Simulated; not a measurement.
How long does CCSD(T) take for C6H9NO?

C6H9NO (SMILES C=COC1CCC1=N) has 17 atoms, and is taken here as neutral and with spin multiplicity 1. A run at the CCSD(T)/def2-SVP level (157 basis functions) finished in 2.6 min, on 2 threads of an Intel Xeon at 2.5 GHz (Skylake/Cascade Lake). Every run below took under five minutes.

Neighbour distances include: C–O 1.35 to 1.40 Å, C–N 1.26 Å, C–C 1.34 to 1.55 Å, N–H 1.03 Å. Single points, run with an electronic-structure code. Hardware for each run: 2 threads of an Intel Xeon at 2.5 GHz (Skylake/Cascade Lake).

Method   Basis                       Energy (hartree)  Correlation energy (hartree)  Wall time  Notes
MP2      def2-TZVPP (374 functions)  −363.23076        −1.41290                      54 s       8 frozen orbitals
CCSD(T)  def2-SVP (157 functions)    −362.66681        −1.26055                      2.6 min    8 frozen orbitals

No ratio is drawn from the two times, since the runs differ in settings.

Another geometry was used too. Neighbour distances include: C–O 1.36 to 1.40 Å, C–N 1.25 Å, C–C 1.32 to 1.54 Å, N–H 1.02 Å. Single point, computed with an electronic-structure code. Settings: def2-SVP (157 functions); no search from other starts. r²SCAN-D4 took 6.9 s on 2 threads of an Intel Xeon at 2.5 GHz (Skylake/Cascade Lake). Result: energy −363.46733 hartree, HOMO–LUMO gap 3.85 eV.

The CCSD(T)/def2-SVP run was launched with:
    dft run input.yaml --threads 2 --pin off --max-ram 5220MiB --events-out events.jsonl --progress --plain --runs-dir runs

Times are wall-clock times, each measured once on a host shared with other jobs, which makes it rough. The times of the program are those of a development build of December 2026. Unless noted, its times include a search for a lower state from other starts. The results hold for the settings shown, and need not be converged.
